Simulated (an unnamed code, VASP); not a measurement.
The cost of calculations on Al2O3

The system is a crystal of composition Al2O3. A run at the G₀W₀@PBE level (5 atoms, 6×6×2 k mesh) took 6.4 s in the unnamed code, on one NVIDIA H100 GPU and 2 threads of an AMD EPYC 7R13 (Zen 3).

Cell: 5 atoms, space group P-3m1, edges of 3.017, 3.017 and 7.575 Å, angles of 90°, 90° and 120°, 11.95 Å³ per atom. Single points, run with the unnamed code. Settings: no spin polarisation.

Method       Basis        k mesh  Gap (eV)  Pressure (GPa)  Largest force (eV/Å)  Wall time  Hardware                                                 Notes
PBE-D3(BJ)   PAW, 420 eV  6×6×4   2.30      −2.9            0.137                 1.4 s      1 thread, Arm Neoverse V2                                also forces and stress
r²SCAN       PAW, 500 eV  6×6×4   2.96      −5.5            0.390                 4.1 s      1 thread, virtual AMD Turin (Zen 5)                      also forces and stress
HSE06        PAW, 420 eV  8×8×4   3.93      −5.6            0.431                 93 s       1 × NVIDIA H100 + 2 threads, AMD EPYC 7R13 (Zen 3)       also forces, stress, bands on a path and fields on a grid
HSE06        PAW, 420 eV  9×9×2   3.93      −5.6            0.431                 23 s       1 × NVIDIA H100 + 2 threads, AMD EPYC 7R13 (Zen 3)       also forces, stress and bands on a path
PBE0         PAW, 420 eV  6×6×2   4.68      −5.7            0.437                 49 s       2 threads, Intel Xeon at 2.5 GHz (Skylake/Cascade Lake)  also forces and stress
G₀W₀@HSE06   PAW, 420 eV  6×6×2   5.30      –               –                     12 s       1 × NVIDIA H100 + 2 threads, AMD EPYC 7R13 (Zen 3)       135 empty bands; screening to 100 eV; contour deformation
G₀W₀@PBE     PAW, 420 eV  6×6×2   4.68      –               –                     6.4 s      1 × NVIDIA H100 + 2 threads, AMD EPYC 7R13 (Zen 3)       300 empty bands; screening to 170 eV; contour deformation
G₀W₀@PBEsol  PAW, 420 eV  6×6×2   4.67      –               –                     4.8 s      1 × NVIDIA H100 + 2 threads, AMD EPYC 7R13 (Zen 3)       300 empty bands; screening to 170 eV; contour deformation

No ratio to PBE-D3(BJ) is drawn for the higher levels, since the runs differ in hardware and settings. The 5.30 eV of G₀W₀@HSE06 is a quasiparticle gap; its starting point has 3.93 eV.

The cell is the same as above. Single points, computed with VASP 6.6.1. Settings: no spin polarisation.

Method     Basis                      k mesh   Gap (eV)  Pressure (GPa)  Largest force (eV/Å)  Hardware                                                  Notes
LDA        PAW (Al, O), 520 eV        12×12×4  2.19      −7.6            0.430                 1 MPI rank, Intel Xeon Platinum 8259CL (Cascade Lake)     also forces and stress
r²SCAN     PAW (Al, O), 520 eV        12×12×4  2.95      −5.6            0.414                 1 MPI rank, Intel Xeon Platinum 8259CL (Cascade Lake)     also forces and stress
PBE0       PAW (Al, O), 520 eV        6×6×2    4.66      −5.5            0.436                 4 MPI ranks, AMD EPYC 9R45 (Zen 5)                        PRECFOCK = Fast; also forces, stress and bands on a path
G₀W₀@LDA   PAW (Al_GW, O_GW), 500 eV  6×6×2    4.66      –               –                     4 MPI ranks, Intel Xeon Platinum 8488C (Sapphire Rapids)  261 bands; screening to 150 eV; PRECFOCK = Fast
evGW₀@LDA  PAW (Al_GW, O_GW), 500 eV  6×6×2    5.15      –               –                     4 MPI ranks, Intel Xeon Platinum 8488C (Sapphire Rapids)  261 bands; screening to 150 eV; 4 iterations; PRECFOCK = Fast

The gap is 0.76 eV wider with r²SCAN than with LDA. The 4.66 eV of G₀W₀@LDA is a quasiparticle gap; its starting point has 2.21 eV.

The starting cell is the same as above. Relaxations of cell and atoms, run with the unnamed code. Settings: a 10×10×4 k mesh; no spin polarisation. Hardware for each run: 1 thread of an Intel Xeon at 2.3 GHz.

Method  Basis        Relaxed volume (Å³/atom)  Gap (eV)  Wall time
PBE     PAW, 420 eV  13.27                     2.41      52 s
r²SCAN  PAW, 500 eV  11.74                     3.14      24 s

No ratio is drawn from the two times, since the runs differ in settings.

The r²SCAN (unnamed code, relaxation) run was launched with:
    dft run input.yaml --threads 1 --pin off --max-ram 3584MiB --backend cpu --events-out ev --progress --plain --runs-dir out

Times are wall-clock times, each measured once on a host shared with other jobs, which makes it rough. Other jobs may have used the GPU too. The unnamed code was a development build of December 2026, and later builds may differ in speed. Gaps are read on the k mesh, which can miss the band edges. Results belong to these settings; their convergence is not shown here.
